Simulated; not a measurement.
How long does r²SCAN take for Cs2RbP?

The system is a periodic cell of composition Cs2RbP. A relaxation of cell and atoms at the r²SCAN+rVV10 level (4 atoms, 6×6×6 k mesh) finished in 44 s, on 2 threads of an Arm Neoverse V1.

Starting cell: 4 atoms, edges of 5.969 Å, angles of 59.9°, 37.53 Å³ per atom. Relaxation of cell and atoms, computed with an electronic-structure code. Settings: plane waves to 500 eV with PAW; a 6×6×6 k mesh; no spin polarisation. r²SCAN+rVV10 took 44 s on 2 threads of an Arm Neoverse V1. Result: relaxed volume 38.14 Å³/atom, gap 1.18 eV.

Starting cell: 8 atoms, space group P1, edges of 5.969, 5.966 and 11.894 Å, angles of 60.9°, 60.3° and 59.1°, 37.50 Å³ per atom. Relaxation of cell and atoms, run with an electronic-structure code. Settings: plane waves to 420 eV with PAW; a 4×4×2 k mesh; no spin polarisation. PBEsol took 52 s on 2 threads of an Arm Neoverse V1. Result: relaxed volume 37.61 Å³/atom, gap 0.62 eV.

The r²SCAN+rVV10 run was launched with:
    dft run input.yaml --threads 2 --pin off --max-ram 2211MiB --backend cpu --events-out ev --progress --plain --runs-dir out

Times are wall-clock times, each measured once on a shared host, where other jobs can slow it. The times of the program are those of a development build of December 2026. Gaps are read on the k mesh, which can miss the band edges. Results belong to these settings; their convergence is not shown here.
